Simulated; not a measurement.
# What PBE and PBE0 cost for CuSe4

CuSe4 has 5 atoms, and is taken here with a charge of +1 and with spin multiplicity 1. A run at the PBE0-D4/def2-TZVP level (237 basis functions) needed 8.5 s, on 4 threads of an Arm Neoverse V2. Every run below took under ten seconds.

Neighbour distances: Se–Se 2.32 Å, Cu–Se 2.34 Å. Single points, computed with an electronic-structure code. Settings: def2-TZVP (237 functions); no search from other starts. Each run used 4 threads of an Arm Neoverse V2.
- PBE-D4 (started from an earlier run): 3.4 s; energy −11244.92737 hartree
- r²SCAN-D4 (started from an earlier run): 8.0 s; energy −11246.52410 hartree
- PBE0-D4: 8.5 s; energy −11245.17099 hartree, HOMO–LUMO gap 0.84 eV

No ratio to PBE-D4 is drawn for r²SCAN-D4 or PBE0-D4, because of different settings or a start from an earlier run.

The PBE0-D4 run was launched with `dft run in.yaml --threads 4 --pin off --events-out ev --progress --plain --max-ram 4787MiB`.

Times are wall-clock times, each measured once on a host shared with other jobs, which makes it rough. The program was a development build of December 2026, and later builds may differ in speed. The results hold for the settings shown, and need not be converged.
